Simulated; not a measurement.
# The cost of calculations on C3H3F3O2

C3H3F3O2 (SMILES COC(=O)C(F)(F)F) has 11 atoms, and is taken here as neutral and with spin multiplicity 3, which need not be its ground state. A run at the B3LYP/6-31G* level (126 basis functions) needed 49 s, on 1 thread of an Arm Neoverse V1.

Neighbour distances: C–F 1.32 to 1.33 Å, C–O 1.19 to 1.43 Å, C–C 1.54 Å, C–H 1.09 Å. Single points, run with an electronic-structure code. Settings: unrestricted. Each one ran with 1 thread of an Arm Neoverse V1.

| Method | Basis | Energy (hartree) | Wall time |
| --- | --- | --- | --- |
| HF | 3-21G (78 functions) | −560.15799 | 7.8 s |
| B3LYP | 6-31G* (126 functions) | −565.89887 | 49 s |

No ratio is drawn from the two times, since the runs differ in settings.

The B3LYP/6-31G* run was launched with `dft run in.yaml --threads 1 --pin off --max-ram 3480MiB --events-out events.jsonl --progress --plain --runs-dir runs`.

Times are wall-clock times, each measured once on a host shared with other jobs, which makes it rough. The times of the program are those of a development build of December 2026. Unless noted, its times include a search for a lower state from other starts. The results hold for the settings shown, and need not be converged.
